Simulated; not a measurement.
# The cost of calculations on CuPO4

The system is a crystal of composition CuPO4. A relaxation of cell and atoms at the r²SCAN+rVV10 level (6 atoms, 6×8×6 k mesh) finished in 4.2 min, on 2 threads of an Arm Neoverse N1. Every run below took under five minutes.

Starting cell: 6 atoms, space group P2/m, edges of 5.053, 2.573 and 4.990 Å, angles of 90°, 111.4° and 90°, 10.07 Å³ per atom. Relaxation of cell and atoms, run with an electronic-structure code. Settings: plane waves to 500 eV with PAW; a 6×8×6 k mesh; no spin polarisation. r²SCAN+rVV10 took 4.2 min on 2 threads of an Arm Neoverse N1. Result: relaxed volume 9.22 Å³/atom, gap 0.45 eV.

Starting cell: 6 atoms, space group P1, edges of 4.975, 2.605 and 4.971 Å, angles of 90.1°, 110.9° and 91.5°, 10.03 Å³ per atom. Relaxation of cell and atoms, computed with an electronic-structure code. Further output: fields on a grid. Settings: plane waves to 420 eV with PAW; a 4×6×4 k mesh; no spin polarisation. PBEsol took 73 s on 2 threads of an Arm Neoverse N1. Result: relaxed volume 10.01 Å³/atom, gap 0.54 eV.

The r²SCAN+rVV10 run was launched with `dft run input.yaml --threads 2 --pin off --max-ram 2211MiB --backend cpu --events-out ev --progress --plain --runs-dir out`.

Times are wall-clock times, each measured once on a shared host, where other jobs can slow it. The program was a development build of December 2026, and later builds may differ in speed. Gaps are read on the k mesh, which can miss the band edges. The results hold for the settings shown, and need not be converged.
